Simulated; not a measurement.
Timings for FeSi16C15: PBE and r²SCAN

The system is a supercell of composition FeSi16C15 with a charge of −1 per cell. A run at the r²SCAN level (32 atoms, 4×4×2 k mesh) needed 4.3 min, on 4 threads of an Arm Neoverse V1.

Starting cell: 32 atoms, edges of 6.152, 6.152 and 10.096 Å, angles of 90°, 90° and 120°, 10.34 Å³ per atom. Relaxation of the atoms, computed with an electronic-structure code. Further output: populations and field gradients. Settings: plane waves to 420 eV with PAW; a 4×4×2 k mesh; spin-polarised. PBE took 16 min on 4 threads of an Arm Neoverse V1. Result: no gap, net moment 0.24 μB.

Cell: 32 atoms, edges of 6.152, 6.152 and 10.096 Å, angles of 90°, 90° and 120°, 10.34 Å³ per atom. Its atoms' positions may differ from those above. Single point with forces, stress, populations, fields on a grid and field gradients, run with an electronic-structure code. Settings: plane waves to 500 eV with PAW; a 4×4×2 k mesh; spin-polarised. r²SCAN took 4.3 min on 4 threads of an Arm Neoverse V1. Result: no gap, largest force 0.479 eV/Å, net moment 0.94 μB.

The r²SCAN run was launched with:
    dft run input.yaml --threads 4 --pin off --max-ram 8192MiB --backend cpu --events-out ev --progress --plain --runs-dir out

Times are wall-clock times, each measured once on a shared host, where other jobs can slow it. The times of the program are those of a development build of December 2026. With spin, its times can include a search for a lower state. Some runs may not have reached the lowest state. The results hold for the settings shown, and need not be converged.
